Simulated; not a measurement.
# How long does B3LYP take for WH5Cl2F?

WH5Cl2F has 9 atoms, and is taken here as neutral and with spin multiplicity 1. A geometry optimisation at the B3LYP/def2-SVP level (107 basis functions) needed 39 s, on 2 threads of an Intel Xeon Platinum 8488C (Sapphire Rapids).

Neighbour distances at the start: W–Cl 2.29 to 2.37 Å, W–H 1.66 to 1.68 Å, F–H 0.93 Å. No bond of normal length joins WH4Cl2 and HF, which come within 2.57 Å. Geometry optimisation, computed with an electronic-structure code. Settings: def2-SVP (107 functions); core potential. B3LYP took 39 s on 2 threads of an Intel Xeon Platinum 8488C (Sapphire Rapids). Result: energy −1090.05511 hartree, dipole 2.38 D.

Neighbour distances at the start: W–Cl 2.23 to 2.39 Å, W–H 1.68 to 1.69 Å, F–H 0.94 Å. No bond of normal length joins WH4Cl2 and HF, which come within 2.57 Å. Geometry optimisation, computed with an electronic-structure code. Settings: def2-SVP (107 functions); core potential. PBE took 36 s on 2 threads of an Arm Neoverse N1. Result: energy −1089.56248 hartree, dipole 0.42 D.

The B3LYP run was launched with `dft run input.yaml --threads 2 --pin off --max-ram 3072MiB --backend cpu --events-out ev --progress --plain --runs-dir out`.

Times are wall-clock times, each measured once on a shared host, where other jobs can slow it. The program was a development build of December 2026, and later builds may differ in speed. Unless noted, its times include a search for a lower state from other starts. Results belong to these settings; their convergence is not shown here.
